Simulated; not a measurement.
# C4H6O3 at 3 levels of theory: results, times and hardware

C4H6O3 (SMILES CC(=O)COC=O) has 13 atoms, and is taken here as neutral and with spin multiplicity 1. A run at the CCSD(T)/def2-SVP level (128 basis functions) needed 25 s, on 4 threads of an Arm Neoverse V1. Every run below took under a minute.

Neighbour distances: C–O 1.20 to 1.43 Å, C–C 1.51 to 1.53 Å, C–H 1.10 to 1.11 Å. Single points, computed with an electronic-structure code. Each one ran with 4 threads of an Arm Neoverse V1.
- MP2 (def2-TZVPP, 301 functions; 7 frozen orbitals): 7.2 s; energy −381.05197 hartree, correlation energy −1.34201 hartree
- CCSD(T) (def2-SVP, 128 functions; 7 frozen orbitals): 25 s; energy −380.41952 hartree, correlation energy −1.15740 hartree

No cost ratio is given, since the runs differ in settings.

Another geometry was used too. Neighbour distances: C–O 1.19 to 1.42 Å, C–C 1.50 to 1.53 Å, C–H 1.09 to 1.10 Å. Single point, computed with an electronic-structure code. Settings: def2-SVP (128 functions); no search from other starts. r²SCAN-D4 took 1.7 s on 4 threads of an Arm Neoverse V1. Result: energy −381.21550 hartree.

The CCSD(T)/def2-SVP run was launched with `dft run input.yaml --threads 4 --pin off --max-ram 8700MiB --events-out events.jsonl --progress --plain --runs-dir runs`.

Each time is the wall time of a single run on a host shared with other jobs, which makes it rough. The times of the program are those of a development build of December 2026. Unless noted, its times include a search for a lower state from other starts. The results hold for the settings shown, and need not be converged.
